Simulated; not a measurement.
# V2AlC: results and run times by method

The system is a crystal of composition V2AlC. A relaxation of cell and atoms at the r²SCAN level (8 atoms, 12×12×4 k mesh) needed 2.1 min, on 1 thread of an Arm Neoverse V1.

Starting cell: 8 atoms, space group P6_3/mmc, edges of 2.888, 2.888 and 13.105 Å, angles of 90°, 90° and 120°, 11.83 Å³ per atom. Relaxations of cell and atoms, run with an electronic-structure code. Settings: no spin polarisation.

| Method | Basis | k mesh | Relaxed volume (Å³/atom) | Gap (eV) | Wall time | Hardware | Notes |
| --- | --- | --- | --- | --- | --- | --- | --- |
| PBE | PAW, 420 eV | 15×15×4 | 12.01 | none | 62 s | 2 threads, AMD EPYC 7R43 (Zen 3) | also fields on a grid |
| r²SCAN | PAW, 500 eV | 12×12×4 | 11.80 | none | 2.1 min | 1 thread, Arm Neoverse V1 |  |

No ratio is drawn from the two times, since the runs differ in hardware and settings.

The r²SCAN run was launched with `dft run input.yaml --threads 1 --pin off --max-ram 2560MiB --backend cpu --events-out ev --progress --plain --runs-dir out`.

Each time is the wall time of a single run on a shared host, where other jobs can slow it. The program was a development build of December 2026, and later builds may differ in speed. The results hold for the settings shown, and need not be converged.
